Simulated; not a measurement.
# How long does CCSD(T) take for GeSiH5SCl?

GeSiH5SCl (SMILES [SiH3][GeH]([SH])[Cl]) has 9 atoms, and is taken here as neutral and with spin multiplicity 1. A run at the CCSD(T)/def2-SVP level (111 basis functions) took 8.4 s, on 2 threads of an Intel Xeon Platinum 8259CL (Cascade Lake). Every run below took under ten seconds.

Neighbour distances include: Ge–Cl 2.18 Å, Ge–S 2.22 Å, Ge–Si 2.38 Å, Ge–H 1.54 Å. Single points, computed with an electronic-structure code. Each one ran with 2 threads of an Intel Xeon Platinum 8259CL (Cascade Lake).

| Method | Basis | Energy (hartree) | Correlation energy (hartree) | Wall time | Notes |
| --- | --- | --- | --- | --- | --- |
| MP2 | def2-TZVPP (244 functions) | −3225.10259 | −0.74789 | 7.5 s | 24 frozen orbitals |
| CCSD(T) | def2-SVP (111 functions) | −3224.34898 | −0.66189 | 8.4 s | 24 frozen orbitals |

No cost ratio is given, since the runs differ in settings.

Another geometry was used too. Neighbour distances include: Ge–Cl 2.12 Å, Ge–S 2.25 Å, Ge–Si 2.39 Å, Ge–H 1.55 Å. Single point, run with an electronic-structure code. Settings: def2-SVP (111 functions); no search from other starts. r²SCAN-D4 took 2.1 s on 2 threads of an Intel Xeon Platinum 8259CL (Cascade Lake). Result: energy −3227.24805 hartree, HOMO–LUMO gap 5.09 eV.

The CCSD(T)/def2-SVP run was launched with `dft run input.yaml --threads 2 --pin off --max-ram 5220MiB --events-out events.jsonl --progress --plain --runs-dir runs`.

Each time is the wall time of a single run on a host shared with other jobs, which makes it rough. The program was a development build of December 2026, and later builds may differ in speed. Unless noted, its times include a search for a lower state from other starts. The results hold for the settings shown, and need not be converged.
